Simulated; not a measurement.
# CuInS2: results and run times by method

The system is a periodic cell of composition CuInS2. A run at the HSE06 level (64 atoms, 1×1×1 k mesh) finished in 83 s, on one NVIDIA H100 GPU and 4 threads of an AMD EPYC 7R13 (Zen 3).

Cell: 64 atoms, edges of 10.964, 10.964 and 11.047 Å, angles of 90°, 20.75 Å³ per atom. Single points with forces, populations and analysis of states, computed with an electronic-structure code. Settings: a 1×1×1 k mesh; no spin polarisation. Each run used one NVIDIA H100 GPU and 4 threads of an AMD EPYC 7R13 (Zen 3).

| Method | Basis | Gap (eV) | Largest force (eV/Å) | Wall time |
| --- | --- | --- | --- | --- |
| r²SCAN | PAW, 500 eV | 0.35 | 0.339 | 12 s |
| HSE06 | PAW, 420 eV | 1.20 | 0.676 | 83 s |

No cost ratio is given, since the runs differ in settings.

The HSE06 run was launched with `dft run in.yaml --threads 4 --pin off --max-ram 61750MiB --runs-dir r --events-out ev --progress --plain --backend cuda --devices 0, --max-vram 37GiB`.

Each time is the wall time of a single run on a host shared with other jobs, which makes it rough. Other jobs may have used the GPU too. The times of the program are those of a development build of December 2026. Gaps are read on the k mesh, which can miss the band edges. The results hold for the settings shown, and need not be converged.
